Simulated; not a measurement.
# The cost of calculations on MgB3H3O

MgB3H3O has 8 atoms, and is taken here as neutral and with spin multiplicity 1. A run at the r²SCAN-D4/def2-SVP level (89 basis functions) took 2.9 s, on 1 thread of an Arm Neoverse V1. Every run below took under ten seconds.

Neighbour distances include: Mg–O 2.17 Å, Mg–B 2.18 to 2.24 Å, B–O 1.33 to 1.52 Å, B–B 1.52 to 1.56 Å. Single points, run with an electronic-structure code. Each run used 1 thread of an Arm Neoverse V1.

| Method | Basis | Energy (hartree) | Wall time | Notes |
| --- | --- | --- | --- | --- |
| r²SCAN-D4 | def2-SVP (89 functions) | −351.27620 | 2.9 s | no search from other starts |
| HF | STO-3G (32 functions) | −345.74472 | 0.18 s |  |

No ratio is drawn from the two times, since the runs differ in settings.

The r²SCAN-D4/def2-SVP run was launched with `dft run input.yaml --threads 1 --pin off --max-ram 2610MiB --events-out events.jsonl --progress --plain --runs-dir runs`.

Times are wall-clock times, each measured once on a host shared with other jobs, which makes it rough. The program was a development build of December 2026, and later builds may differ in speed. Unless noted, its times include a search for a lower state from other starts. The results hold for the settings shown, and need not be converged.
